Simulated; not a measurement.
# Be10O10: results and run times by method

Be10O10 has 20 atoms, and is taken here with a charge of +1 and with spin multiplicity 2. A run at the PBE0-D4/def2-SVP level (230 basis functions) took 50 s, on 4 threads of an Arm Neoverse V1. Every run below took under five minutes.

Neighbour distances: Be–O 1.57 to 1.68 Å, Be–Be 2.07 to 2.10 Å. Single points, computed with an electronic-structure code. Settings: def2-SVP (230 functions); unrestricted; no search from other starts. Hardware for each run: 4 threads of an Arm Neoverse V1.

| Method | Energy (hartree) | Wall time | Notes |
| --- | --- | --- | --- |
| PBE-D4 | −898.98246 | 39 s | started from an earlier run |
| PBE0-D4 | −898.97961 | 50 s |  |
| r²SCAN0-D4 | −899.44923 | 2.2 min | started from an earlier run |

No ratio to PBE-D4 is drawn for PBE0-D4 or r²SCAN0-D4, because of different settings or a start from an earlier run.

The PBE0-D4 run was launched with `dft run in.yaml --threads 4 --pin off --events-out ev --progress --plain --max-ram 6963MiB`.

Times are wall-clock times, each measured once on a shared host, where other jobs can slow it. The times of the program are those of a development build of December 2026. Results belong to these settings; their convergence is not shown here.
